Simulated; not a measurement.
# What PBE and HSE06 cost for ScSi71N96

The system is a supercell of composition ScSi71N96 with a charge of −1 per cell. A run at the HSE06 level (168 atoms, 1×1×1 k mesh) took 8.7 min, on 8 threads of an AMD EPYC 7R43 (Zen 3), building on an earlier run. Every run below took under ten minutes.

Cell: 168 atoms, edges of 13.273, 13.273 and 11.705 Å, angles of 90°, 90° and 120°, 10.63 Å³ per atom. Single points with forces, computed with an electronic-structure code. Settings: a 1×1×1 k mesh; no spin polarisation.
- PBE (plane waves to 420 eV with PAW (an earlier set); started from an earlier run): 14 s on 8 threads of an AMD EPYC 7R43 (Zen 3); gap 4.16 eV, largest force 0.023 eV/Å
- r²SCAN (plane waves to 500 eV with PAW (an earlier set)): 41 s on 8 threads of an AMD EPYC 7R43 (Zen 3); gap 4.75 eV, largest force 0.282 eV/Å
- HSE06 (plane waves to 420 eV with PAW (an earlier set); started from an earlier run; also populations and analysis of states): 8.7 min on 8 threads of an AMD EPYC 7R43 (Zen 3); gap 5.62 eV, largest force 0.237 eV/Å
- HSE06 (plane waves to 420 eV with PAW (an earlier set); started from an earlier run; also populations and analysis of states): 33 s on one NVIDIA H100 GPU and 4 threads of an AMD EPYC 7R13 (Zen 3); gap 5.62 eV, largest force 0.237 eV/Å

No ratio to PBE is drawn for r²SCAN, HSE06 (CPU) or HSE06 (GPU), since the runs differ in hardware or settings. From PBE to HSE06 (CPU) the gap goes from 4.16 to 5.62 eV.

The HSE06 (CPU) run was launched with `dft run input.yaml --threads 8 --pin off --max-ram 19783MiB --backend cpu --events-out ev --progress --plain --runs-dir out`.

Each time is the wall time of a single run on a shared host, where other jobs can slow it. Other jobs may have used the GPU too. The program was a development build of December 2026, and later builds may differ in speed. Gaps lie between the cell's highest filled and lowest empty level on the k mesh. Results belong to these settings; their convergence is not shown here.
